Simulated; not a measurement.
# How long does r²SCAN take for Zr2S3?

The system is a crystal of composition Zr2S3. A run at the r²SCAN level (5 atoms, 10×10×10 k mesh) took 46 s, on 1 thread of an Arm Neoverse V2.

Cell: 5 atoms, space group Immm, edges of 6.312 Å, angles of 146.6°, 132° and 59.7°, 20.41 Å³ per atom. Single points with forces and stress, computed with an electronic-structure code. Settings: a 10×10×10 k mesh; no spin polarisation. Each one ran with 1 thread of an Arm Neoverse V2.

| Method | Basis | Gap (eV) | Pressure (GPa) | Largest force (eV/Å) | Wall time | Notes |
| --- | --- | --- | --- | --- | --- | --- |
| PBE | PAW, 420 eV | none | 0.0 | 0.001 | 93 s | also bands on a path, DOS, Bader charges, populations and fields on a grid |
| r²SCAN | PAW, 500 eV | none | −0.4 | 0.116 | 46 s |  |

No cost ratio is given, since the runs differ in settings.

The r²SCAN run was launched with `dft run input.yaml --threads 1 --pin off --max-ram 2560MiB --backend cpu --events-out ev --progress --plain --runs-dir out`.

Times are wall-clock times, each measured once on a shared host, where other jobs can slow it. The times of the program are those of a development build of December 2026. The results hold for the settings shown, and need not be converged.
